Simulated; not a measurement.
What HF and r²SCAN cost for CHGeSb

CHGeSb (SMILES [C]1=[GeH][Sb]=1) has 4 atoms, and is taken here as neutral and with spin multiplicity 1. A run at the r²SCAN-D4/def2-SVP level (77 basis functions) finished in 2.3 s, on 1 thread of an Arm Neoverse V1. Every run below took under ten seconds.

Neighbour distances: Ge–Sb 2.91 Å, C–Sb 1.96 Å, Ge–C 1.98 Å, Ge–H 1.75 Å. Single points, computed with an electronic-structure code. Hardware for each run: 1 thread of an Arm Neoverse V1.

Method     Basis                    Energy (hartree)  Wall time  Notes
r²SCAN-D4  def2-SVP (77 functions)  −2355.59376       2.3 s      no search from other starts; core potential
HF         STO-3G (51 functions)    −8340.85768       0.86 s

No cost ratio is given, since the runs differ in settings.

The r²SCAN-D4/def2-SVP run was launched with:
    dft run input.yaml --threads 1 --pin off --max-ram 2610MiB --events-out events.jsonl --progress --plain --runs-dir runs

Times are wall-clock times, each measured once on a shared host, where other jobs can slow it. The times of the program are those of a development build of December 2026. Unless noted, its times include a search for a lower state from other starts. The results hold for the settings shown, and need not be converged.
